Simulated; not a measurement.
# How long does CCSD(T) take for CH5AlSSi?

CH5AlSSi has 9 atoms, and is taken here as neutral and with spin multiplicity 1. A run at the CCSD(T)/def2-TZVPP level (227 basis functions) needed 77 s, on 2 threads of an Intel Xeon Platinum 8259CL (Cascade Lake). Every run below took under five minutes.

Neighbour distances include: Si–S 2.21 Å, Al–S 2.47 Å, Al–Si 2.37 Å, C–S 1.85 Å. Single points, computed with an electronic-structure code. Each one ran with 2 threads of an Intel Xeon Platinum 8259CL (Cascade Lake).

| Method | Basis | Energy (hartree) | Correlation energy (hartree) | HOMO–LUMO gap (eV) | Dipole (D) | Wall time | Notes |
| --- | --- | --- | --- | --- | --- | --- | --- |
| LDA | def2-TZVPP (227 functions) | −967.30681 | – | 3.85 | – | 4.2 s |  |
| revPBE-D4 | def2-TZVPP (227 functions) | −971.10504 | – | 3.98 | – | 7.0 s |  |
| B97M-V | def2-TZVPP (227 functions) | −971.04959 | – | 4.32 | – | 17 s |  |
| r²SCAN-D4 | def2-TZVPP (227 functions) | −971.17401 | – | 4.37 | 1.32 | 14 s | also forces |
| BHLYP-D4 | def2-TZVPP (227 functions) | −971.25590 | – | 7.31 | – | 7.0 s |  |
| HSE06-D4 | def2-TZVPP (227 functions) | −970.83757 | – | 4.91 | – | 8.0 s |  |
| PBE0-D4 | def2-TZVPP (227 functions) | −970.86054 | – | 5.66 | – | 8.0 s |  |
| PBE-QIDH | def2-TZVPP (227 functions) | −970.58523 | – | – | – | 11 s | 16 frozen orbitals |
| MP2 | def2-QZVPP (417 functions) | −969.81862 | −0.58999 | – | – | 35 s | 16 frozen orbitals |
| RPA@PBE | def2-TZVPP (227 functions) | −970.12167 | −0.97677 | – | – | 7.0 s | 16 frozen orbitals |
| CCSD(T) | def2-TZVPP (227 functions) | −969.82620 | −0.62606 | – | – | 77 s | 16 frozen orbitals |

On like hardware and at like settings, PBE-QIDH/def2-TZVPP took about 0.65 times as long as B97M-V/def2-TZVPP, RPA@PBE/def2-TZVPP about 0.41 times and CCSD(T)/def2-TZVPP about 4.5 times. A ratio under one can come from fewer iterations or a quieter host. No ratio to B97M-V/def2-TZVPP is drawn for MP2/def2-QZVPP, since the runs differ in settings.

The CCSD(T)/def2-TZVPP run was launched with `dft run in.yaml --threads 2 --pin off --events-out ev --progress --plain --max-ram 4352MiB`.

Each time is the wall time of a single run on a host shared with other jobs, which makes it rough. The times of the program are those of a development build of December 2026. Unless noted, its times include a search for a lower state from other starts. The results hold for the settings shown, and need not be converged.
